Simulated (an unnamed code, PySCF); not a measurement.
# Timings for C4H9N3Si: r²SCAN and more

C4H9N3Si (SMILES CCc1cnn([SiH3])n1) has 17 atoms, and is taken here as neutral and with spin multiplicity 1.

Neighbour distances include: Si–N 1.76 Å, N–N 1.32 Å, C–N 1.32 Å, C–C 1.41 to 1.53 Å. Single points, run with the unnamed code. Each one ran with 4 threads of an Arm Neoverse V1.
- r²SCAN-D4 (def2-SVP, 161 functions; no search from other starts): 2.5 s; energy −611.03573 hartree
- HF (STO-3G, 53 functions): 0.24 s; energy −601.70046 hartree

No ratio is drawn from the two times, since the runs differ in settings.

Another geometry was used too. Neighbour distances include: Si–N 1.76 Å, N–N 1.32 to 1.33 Å, C–N 1.32 Å, C–C 1.41 to 1.53 Å. NMR calculation with field gradients, run with PySCF 2.14.0 (with in-house routines). Settings: pcSseg-1 (188 functions); density fitting; PBE0. Result: mean C shielding 100.9 ppm, mean H shielding 28.04 ppm, HOMO–LUMO gap 7.27 eV.

The r²SCAN-D4/def2-SVP run was launched with `dft run input.yaml --threads 4 --pin off --max-ram 7830MiB --events-out events.jsonl --progress --plain --runs-dir runs`.

Times are wall-clock times, each measured once on a host shared with other jobs, which makes it rough. The unnamed code was a development build of December 2026, and later builds may differ in speed. Unless noted, its times include a search for a lower state from other starts. The results hold for the settings shown, and need not be converged.
